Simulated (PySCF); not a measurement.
# What OLYP and PBE0 cost for C8H10

C8H10 (SMILES CCC12C=CC1C=C2) has 18 atoms, and is taken here as neutral and with spin multiplicity 1. A TDDFT calculation at the PBE0/def2-SVPD level (240 basis functions) needed 67 s in PySCF, on 1 thread of an Arm Neoverse N1. Every run below took under five minutes.

Neighbour distances: C–C 1.33 to 1.56 Å, C–H 1.07 to 1.09 Å. TDDFT calculations with polarisability, run with PySCF 2.14.0 (with in-house routines). Settings: def2-SVPD (240 functions); density fitting. Each run used 1 thread of an Arm Neoverse N1.

| Method | Lowest singlet excitation (eV) | HOMO–LUMO gap (eV) | Wall time | Notes |
| --- | --- | --- | --- | --- |
| OLYP | 4.85 | 4.42 | 87 s | 6 singlets and 5 triplets |
| PBE0 | 5.29 | 6.45 | 67 s | 6 singlets and 2 triplets |

No ratio is drawn from the two times, since the runs differ in settings.

Each time is the wall time of a single run on a host shared with other jobs, which makes it rough. The results hold for the settings shown, and need not be converged.
